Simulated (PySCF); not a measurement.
# C2H2BeNO3S: results and run times by method

C2H2BeNO3S has 10 atoms, and is taken here with a charge of +1 and with spin multiplicity 1. An NMR calculation at the PBE0/pcSseg-1 level (148 basis functions) finished in 76 s in PySCF, on 1 thread of an Intel Xeon at 2.5 GHz. Every run below took under five minutes.

Neighbour distances include: S–O 1.57 to 1.65 Å, Be–S 2.23 Å, C–O 1.42 Å, C–N 1.16 Å. NMR calculation with field gradients, computed with PySCF 2.14.0 (with in-house routines). Settings: pcSseg-1 (148 functions); density fitting. PBE0 took 76 s on 1 thread of an Intel Xeon at 2.5 GHz. Result: mean C shielding 81.8 ppm, mean H shielding 25.87 ppm, HOMO–LUMO gap 6.47 eV.

The geometry is the same as above. TDDFT calculation with polarisability, run with PySCF 2.14.0 (with in-house routines). Settings: jun-cc-pV(D+d)Z (163 functions); density fitting. LDA (1 singlet and 2 triplets; Tamm–Dancoff) took 61 s on 1 thread of an Intel Xeon at 2.5 GHz. Result: lowest singlet excitation 3.75 eV, HOMO–LUMO gap 3.69 eV.

Each time is the wall time of a single run on a shared host, where other jobs can slow it. The results hold for the settings shown, and need not be converged.
